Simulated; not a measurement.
# How long does r²SCAN take for BePd2?

The system is a periodic cell of composition BePd2. A relaxation of cell and atoms at the r²SCAN level (6 atoms, 8×10×10 k mesh) needed 4.3 min, on 1 thread of an Arm Neoverse V2. Every run below took under five minutes.

Starting cell: 6 atoms, edges of 5.444, 3.834 and 3.855 Å, angles of 90°, 13.41 Å³ per atom. Relaxation of cell and atoms, run with an electronic-structure code. Settings: plane waves to 500 eV with PAW; an 8×10×10 k mesh; no spin polarisation. r²SCAN took 4.3 min on 1 thread of an Arm Neoverse V2. Result: relaxed volume 13.43 Å³/atom, no gap.

Starting cell: 6 atoms, edges of 5.409, 3.809 and 3.839 Å, angles of 90°, 13.18 Å³ per atom. Relaxation of cell and atoms, computed with an electronic-structure code. Settings: plane waves to 420 eV with PAW; an 8×10×10 k mesh; no spin polarisation. PBEsol took 88 s on 1 thread of an Intel Xeon Platinum 8259CL (Cascade Lake). Result: relaxed volume 13.18 Å³/atom, no gap.

The r²SCAN run was launched with `dft run input.yaml --threads 1 --pin off --max-ram 2560MiB --backend cpu --events-out ev --progress --plain --runs-dir out`.

Each time is the wall time of a single run on a shared host, where other jobs can slow it. The times of the program are those of a development build of December 2026. The results hold for the settings shown, and need not be converged.
